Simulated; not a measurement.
# Timings for Pb2H8O6: PBE, CCSD(T) and more

Pb2H8O6 has 16 atoms, and is taken here as neutral and with spin multiplicity 1. A run at the CCSD(T)/def2-SVP level (176 basis functions) needed 4.0 min, on 4 threads of an Arm Neoverse V1, building on an earlier run. Every run below took under five minutes.

Neighbour distances: Pb–O 2.20 to 2.47 Å, O–H 0.97 to 1.08 Å. No bond of normal length joins Pb2H6O5 and H2O, which come within 1.54 Å. Single points, run with an electronic-structure code. Settings: no search from other starts; core potential. Each one ran with 4 threads of an Arm Neoverse V1.

| Method | Basis | Energy (hartree) | Correlation energy (hartree) | HOMO–LUMO gap (eV) | Dipole (D) | Wall time | Notes |
| --- | --- | --- | --- | --- | --- | --- | --- |
| PBE-D4 | def2-TZVP (334 functions) | −841.91093 | – | 3.95 | 3.13 | 7.0 s | started from an earlier run; also forces |
| revPBE-D4 | def2-TZVP (334 functions) | −842.35109 | – | 3.97 | – | 12 s | started from an earlier run |
| r²SCAN-D4 | def2-TZVP (334 functions) | −842.26767 | – | 4.55 | – | 15 s | started from an earlier run |
| HSE06-D4 | def2-TZVP (334 functions) | −841.79144 | – | 5.33 | – | 15 s | started from an earlier run |
| PBE0-D4 | def2-TZVP (334 functions) | −841.81465 | – | 6.08 | – | 16 s | started from an earlier run |
| ωB97X-V | def2-TZVP (334 functions) | −842.06970 | – | 10.02 | – | 29 s | started from an earlier run |
| PBE-QIDH | def2-mTZVP (240 functions) | −840.95928 | – | – | – | 46 s | 14 frozen orbitals; also forces |
| MP2 | def2-TZVP (334 functions) | −840.15287 | −2.34774 | – | – | 27 s | 14 frozen orbitals; started from an earlier run |
| RPA@PBE | def2-TZVP (334 functions) | −840.98497 | −3.31976 | – | – | 34 s | 14 frozen orbitals; started from an earlier run |
| CCSD(T) | def2-SVP (176 functions) | −838.72365 | −1.48892 | – | – | 4.0 min | 14 frozen orbitals; started from an earlier run |

No ratio to PBE-D4/def2-TZVP is drawn for the higher levels, since the runs differ in settings.

The CCSD(T)/def2-SVP run was launched with `dft run in.yaml --threads 4 --pin off --events-out ev --progress --plain --max-ram 4787MiB`.

Each time is the wall time of a single run on a host shared with other jobs, which makes it rough. The times of the program are those of a development build of December 2026. The results hold for the settings shown, and need not be converged.
